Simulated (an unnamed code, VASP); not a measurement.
# What r²SCAN cost for Ba2PN3

The system is a crystal of composition Ba2PN3. A relaxation of cell and atoms at the r²SCAN+rVV10 level (6 atoms, 12×12×4 k mesh) took 2.5 h in VASP, with 1 MPI rank on an Intel Xeon (Emerald Rapids).

Starting cell: 6 atoms, space group P-3m1, edges of 3.270, 3.270 and 9.706 Å, angles of 90°, 90° and 120°, 14.98 Å³ per atom. Relaxation of cell and atoms, run with VASP 6.6.1. Settings: plane waves to 660 eV with PAW (Ba_sv, N, P); a 12×12×4 k mesh; no spin polarisation. r²SCAN+rVV10 took 2.5 h with 1 MPI rank on an Intel Xeon (Emerald Rapids). Result: relaxed volume 16.05 Å³/atom, no gap.

The time of r²SCAN+rVV10 includes a first relaxation with PBE, which took 32 min.

Starting cell: 6 atoms, space group P-3m1, edges of 3.914, 3.914 and 9.713 Å, angles of 90°, 90° and 120°, 21.48 Å³ per atom. Relaxation of cell and atoms, computed with the unnamed code. Further output: fields on a grid. Settings: plane waves to 420 eV with PAW; a 6×6×2 k mesh; no spin polarisation; PBEsol. Result: relaxed volume 14.97 Å³/atom, no gap.

Each step of the r²SCAN+rVV10 run was launched with `mpirun -np 1 vasp_std > vasp.out`.

Times are wall-clock times, each measured once on a shared host, where other jobs can slow it. The unnamed code was a development build of December 2026. The results hold for the settings shown, and need not be converged.
